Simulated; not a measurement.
# Timings for C6H7NOS: r²SCAN, CCSD(T) and more

C6H7NOS (SMILES O=C1CC2CSC=C2N1) has 16 atoms, and is taken here as neutral and with spin multiplicity 1. A run at the CCSD(T)/def2-SVP level (165 basis functions) took 3.3 min, on 2 threads of an Intel Xeon at 2.5 GHz (Skylake/Cascade Lake). Every run below took under five minutes.

Neighbour distances include: C–S 1.79 to 1.86 Å, C–O 1.21 Å, C–N 1.39 Å, C–C 1.34 to 1.54 Å. Single points, computed with an electronic-structure code. Each run used 2 threads of an Intel Xeon at 2.5 GHz (Skylake/Cascade Lake).
- MP2 (def2-TZVPP, 388 functions; 13 frozen orbitals): 62 s; energy −759.83594 hartree, correlation energy −1.56476 hartree
- CCSD(T) (def2-SVP, 165 functions; 13 frozen orbitals): 3.3 min; energy −759.09976 hartree, correlation energy −1.37551 hartree

No ratio is drawn from the two times, since the runs differ in settings.

Another geometry was used too. Neighbour distances include: C–S 1.77 to 1.85 Å, C–O 1.20 Å, C–N 1.37 to 1.38 Å, C–C 1.33 to 1.53 Å. Single point, computed with an electronic-structure code. Settings: def2-SVP (165 functions); no search from other starts. r²SCAN-D4 took 7.5 s on 2 threads of an Intel Xeon at 2.5 GHz (Skylake/Cascade Lake). Result: energy −760.40663 hartree, HOMO–LUMO gap 3.98 eV.

The CCSD(T)/def2-SVP run was launched with `dft run input.yaml --threads 2 --pin off --max-ram 5220MiB --events-out events.jsonl --progress --plain --runs-dir runs`.

Times are wall-clock times, each measured once on a host shared with other jobs, which makes it rough. The times of the program are those of a development build of December 2026. Unless noted, its times include a search for a lower state from other starts. Results belong to these settings; their convergence is not shown here.
